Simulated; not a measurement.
# C33H23F3O7S3: results and run times by method

C33H23F3O7S3 has 69 atoms, and is taken here with a charge of −1 and with spin multiplicity 2. A run at the PBE0-D4/def2-SVP level (771 basis functions) needed 13 s, on one NVIDIA H100 GPU and 4 threads of an AMD EPYC 7R13 (Zen 3).

Neighbour distances include: C–S 1.75 Å, C–F 1.31 to 1.35 Å, C–O 1.36 to 1.43 Å, C–C 1.35 to 1.52 Å. Single points, run with an electronic-structure code. Settings: def2-SVP (771 functions); unrestricted; no search from other starts; density fitting. Each run used one NVIDIA H100 GPU and 4 threads of an AMD EPYC 7R13 (Zen 3).
- PBE-D4 (started from an earlier run): 6.0 s; energy −3287.28644 hartree
- PBE0-D4: 13 s; energy −3287.44433 hartree

No ratio is drawn from the two times, since the runs differ in settings. The highest filled level lies above zero in at least one run, where the extra charge is then held only by the finite basis.

The PBE0-D4 run was launched with `dft run in.yaml --threads 4 --pin off --events-out ev --progress --plain --max-ram 41984MiB --backend cuda --devices 0, --max-vram 37GiB`.

Each time is the wall time of a single run on a host shared with other jobs, which makes it rough. Other jobs may have used the GPU too. The program was a development build of December 2026, and later builds may differ in speed. Results belong to these settings; their convergence is not shown here.
